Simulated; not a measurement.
# What BLYP and r²SCAN0 cost for GaBr2F

GaBr2F has 4 atoms, and is taken here with a charge of +1 and with spin multiplicity 2. A run at the r²SCAN0/aug-cc-pVDZ level (131 basis functions) took 30 s, on 4 threads of an AMD EPYC 7R43 (Zen 3).

Neighbour distances: Ga–Br 2.25 Å, Ga–F 1.74 Å. Single point, computed with an electronic-structure code. Settings: def2-TZVP (175 functions); unrestricted. BLYP-D4 took 33 s on 4 threads of an AMD EPYC 7R43 (Zen 3). Result: energy −7172.95100 hartree.

Another geometry was used too. Neighbour distances: Ga–Br 2.05 to 2.57 Å, Ga–F 1.67 Å. The geometry need not be a minimum. Single point with forces, run with an electronic-structure code. Settings: aug-cc-pVDZ (131 functions); restricted open-shell. r²SCAN0 took 30 s on 4 threads of an AMD EPYC 7R43 (Zen 3). Result: energy −7172.53937 hartree.

The r²SCAN0/aug-cc-pVDZ run was launched with `dft run in.yaml --threads 4 --pin off --events-out ev --progress --plain --max-ram 10444MiB`.

Times are wall-clock times, each measured once on a host shared with other jobs, which makes it rough. The program was a development build of December 2026, and later builds may differ in speed. Unless noted, its times include a search for a lower state from other starts. The results hold for the settings shown, and need not be converged.
